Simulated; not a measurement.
# C4H9Cu at 2 levels of theory: results, times and hardware

C4H9Cu (SMILES C[C](C)(C)[Cu]) has 14 atoms, and is taken here as neutral and with spin multiplicity 1. A run at the r²SCAN-D4/def2-SVP level (132 basis functions) needed 2.9 s, on 2 threads of an Intel Xeon Platinum 8259CL (Cascade Lake). Every run below took under ten seconds.

Neighbour distances: Cu–C 1.99 Å, C–C 1.55 Å, C–H 1.09 Å. Single points, computed with an electronic-structure code. Hardware for each run: 2 threads of an Intel Xeon Platinum 8259CL (Cascade Lake).

| Method | Basis | Energy (hartree) | Wall time | Notes |
| --- | --- | --- | --- | --- |
| r²SCAN-D4 | def2-SVP (132 functions) | −1797.86105 | 2.9 s | no search from other starts |
| HF | STO-3G (47 functions) | −1775.16337 | 4.2 s |  |

No ratio is drawn from the two times, since the runs differ in settings.

The r²SCAN-D4/def2-SVP run was launched with `dft run input.yaml --threads 2 --pin off --max-ram 4350MiB --events-out events.jsonl --progress --plain --runs-dir runs`.

Times are wall-clock times, each measured once on a host shared with other jobs, which makes it rough. The times of the program are those of a development build of December 2026. Unless noted, its times include a search for a lower state from other starts. Results belong to these settings; their convergence is not shown here.
